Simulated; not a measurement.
# What PBE and CCSD(T) cost for C5H9AlO2

C5H9AlO2 has 17 atoms, and is taken here with a charge of +1 and with spin multiplicity 2. A run at the CCSD(T)/def2-TZVPP level (385 basis functions) took 74 s, on one NVIDIA H100 GPU and 4 threads of an AMD EPYC 7R13 (Zen 3). Every run below took under five minutes.

Neighbour distances include: Al–O 1.86 Å, Al–C 1.95 Å, C–O 1.26 Å, C–C 1.39 Å. Single points, run with an electronic-structure code. Settings: unrestricted. Each run used one NVIDIA H100 GPU and 4 threads of an AMD EPYC 7R13 (Zen 3).

| Method | Basis | Energy (hartree) | Correlation energy (hartree) | Wall time | Notes |
| --- | --- | --- | --- | --- | --- |
| PBE-D4 | def2-TZVPP (385 functions) | −588.21832 | – | 9.0 s |  |
| r²SCAN-D4 | def2-TZVPP (385 functions) | −588.55227 | – | 8.0 s |  |
| B3LYP-D4 | def2-TZVPP (385 functions) | −588.81044 | – | 8.5 s |  |
| PBE0-D4 | def2-TZVPP (385 functions) | −588.24904 | – | 7.0 s |  |
| ωB97M-V | def2-TZVPP (385 functions) | −588.58826 | – | 9.5 s |  |
| B2PLYP | def2-TZVPP (385 functions) | −588.35773 | – | 11 s | 12 frozen orbitals |
| MP2 | def2-QZVPP (739 functions) | −587.58255 | −1.39479 | 43 s | 12 frozen orbitals |
| CCSD(T) | def2-TZVPP (385 functions) | −587.60681 | −1.44198 | 74 s | 12 frozen orbitals |

No ratio to PBE-D4/def2-TZVPP is drawn for the higher levels, because of different settings or searches for a lower state. ⟨S²⟩ of the unrestricted determinant reaches 0.98, against 0.75 for a pure spin state. The T1 diagnostic reaches 0.057, so coupled cluster is less dependable here than usual.

The CCSD(T)/def2-TZVPP run was launched with `dft run in.yaml --threads 4 --pin off --events-out ev --progress --plain --max-ram 66560MiB --backend cuda --devices 0, --max-vram 37GiB`.

Each time is the wall time of a single run on a host shared with other jobs, which makes it rough. Other jobs may have used the GPU too. The program was a development build of December 2026, and later builds may differ in speed. Unless noted, its times include a search for a lower state from other starts. Results belong to these settings; their convergence is not shown here.
